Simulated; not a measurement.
SnSiH2F: results and run times by method

SnSiH2F has 5 atoms, and is taken here with a charge of +1 and with spin multiplicity 1. A run at the CCSD(T)/def2-TZVPP level (151 basis functions) needed 2.0 min, on 1 thread of an AMD EPYC (Zen 3).

Neighbour distances: Sn–Si 2.61 Å, Sn–F 2.31 Å, Si–F 1.75 Å, Si–H 1.48 Å. Single points, computed with an electronic-structure code. Settings: core potential. Each one ran with 1 thread of an AMD EPYC (Zen 3).

Method   Basis                       Energy (hartree)  Correlation energy (hartree)  HOMO–LUMO gap (eV)  Wall time  Notes
PBE0     def2-TZVPD (157 functions)  −604.43895        –                             3.30                13 s       also forces
CCSD(T)  def2-TZVPP (151 functions)  −603.40800        −0.68157                      –                   2.0 min    10 frozen orbitals

No cost ratio is given, since the runs differ in settings.

The CCSD(T)/def2-TZVPP run was launched with:
    dft run input.yaml --threads 1 --pin off --max-ram 2610MiB --events-out events.jsonl --progress --plain --runs-dir runs

Each time is the wall time of a single run on a shared host, where other jobs can slow it. The program was a development build of December 2026, and later builds may differ in speed. Unless noted, its times include a search for a lower state from other starts. Results belong to these settings; their convergence is not shown here.
